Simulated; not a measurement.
# CH3B2 at 6 levels of theory: results, times and hardware

CH3B2 has 6 atoms, and is taken here as neutral and with spin multiplicity 2. A run at the CCSD(T)/def2-TZVPP level (135 basis functions) needed 28 s, on 2 threads of an Arm Neoverse V2. Every run below took under a minute.

Neighbour distances: B–C 1.41 Å, B–B 1.53 Å, C–H 1.09 Å, B–H 1.18 Å. Single points, computed with an electronic-structure code. Settings: def2-TZVPP (135 functions); unrestricted. Hardware for each run: 2 threads of an Arm Neoverse V2.

| Method | Energy (hartree) | Correlation energy (hartree) | Wall time | Notes |
| --- | --- | --- | --- | --- |
| PBE-D4 | −89.36631 | – | 2.7 s |  |
| r²SCAN-D4 | −89.44579 | – | 7.5 s |  |
| B3LYP-D4 | −89.52471 | – | 2.8 s |  |
| PBE0-D4 | −89.37978 | – | 3.2 s |  |
| ωB97M-V | −89.44984 | – | 15 s |  |
| CCSD(T) | −89.26666 | −0.36855 | 28 s | 3 frozen orbitals |

No ratio to PBE-D4 is drawn for the higher levels, because of different settings or searches for a lower state. ⟨S²⟩ of the unrestricted determinant reaches 1.30, against 0.75 for a pure spin state. The T1 diagnostic reaches 0.061, so coupled cluster is less dependable here than usual.

The CCSD(T) run was launched with `dft run in.yaml --threads 2 --pin off --events-out ev --progress --plain --max-ram 4352MiB`.

Each time is the wall time of a single run on a host shared with other jobs, which makes it rough. The times of the program are those of a development build of December 2026. Unless noted, its times include a search for a lower state from other starts. Results belong to these settings; their convergence is not shown here.
